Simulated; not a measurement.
# How long does CCSD(T) take for CH3F3Sn?

CH3F3Sn (SMILES F[C](F)(F)[SnH3]) has 8 atoms, and is taken here as neutral and with spin multiplicity 1. A run at the CCSD(T)/def2-TZVPP level (216 basis functions) needed 3.2 min, on 4 threads of an Arm Neoverse V1. Every run below took under five minutes.

Neighbour distances: Sn–C 2.20 Å, C–F 1.34 Å, Sn–H 1.70 Å. Single points, run with an electronic-structure code. Settings: core potential. Hardware for each run: 4 threads of an Arm Neoverse V1.

| Method | Basis | Energy (hartree) | Correlation energy (hartree) | HOMO–LUMO gap (eV) | Dipole (D) | Wall time | Notes |
| --- | --- | --- | --- | --- | --- | --- | --- |
| BLYP-D4 | def2-TZVPP (216 functions) | −553.77718 | – | 6.37 | – | 1.8 s |  |
| revPBE-D4 | def2-TZVPP (216 functions) | −553.80769 | – | 6.44 | – | 1.7 s |  |
| B97M-V | def2-TZVPP (216 functions) | −553.75742 | – | 6.94 | – | 6.0 s |  |
| r²SCAN-D4 | def2-TZVPP (216 functions) | −553.79966 | – | 7.08 | 2.18 | 3.8 s | also forces |
| HSE06-D4 | def2-TZVPP (216 functions) | −553.52388 | – | 7.81 | – | 2.8 s |  |
| LC-ωPBE | def2-TZVPP (216 functions) | −553.71543 | – | 13.11 | – | 2.2 s |  |
| PBE0-D4 | def2-TZVPP (216 functions) | −553.53995 | – | 8.57 | – | 2.4 s |  |
| PBE-QIDH | def2-TZVPP (216 functions) | −553.29631 | – | – | – | 4.7 s | 8 frozen orbitals |
| MP2 | def2-QZVPP (400 functions) | −552.94889 | −1.53418 | – | – | 15 s | 8 frozen orbitals |
| RPA@PBE | def2-TZVPP (216 functions) | −553.18058 | −1.86053 | – | – | 4.8 s | 8 frozen orbitals |
| CCSD(T) | def2-TZVPP (216 functions) | −552.68844 | −1.29001 | – | – | 3.2 min | 8 frozen orbitals |

With matching settings and hardware, PBE-QIDH/def2-TZVPP took about 2.6 times as long as BLYP-D4/def2-TZVPP, RPA@PBE/def2-TZVPP about 2.6 times and CCSD(T)/def2-TZVPP about 110 times. No ratio to BLYP-D4/def2-TZVPP is drawn for r²SCAN-D4/def2-TZVPP or MP2/def2-QZVPP, since the runs differ in settings.

The CCSD(T)/def2-TZVPP run was launched with `dft run in.yaml --threads 4 --pin off --events-out ev --progress --plain --max-ram 10444MiB`.

Each time is the wall time of a single run on a host shared with other jobs, which makes it rough. The program was a development build of December 2026, and later builds may differ in speed. Unless noted, its times include a search for a lower state from other starts. Results belong to these settings; their convergence is not shown here.
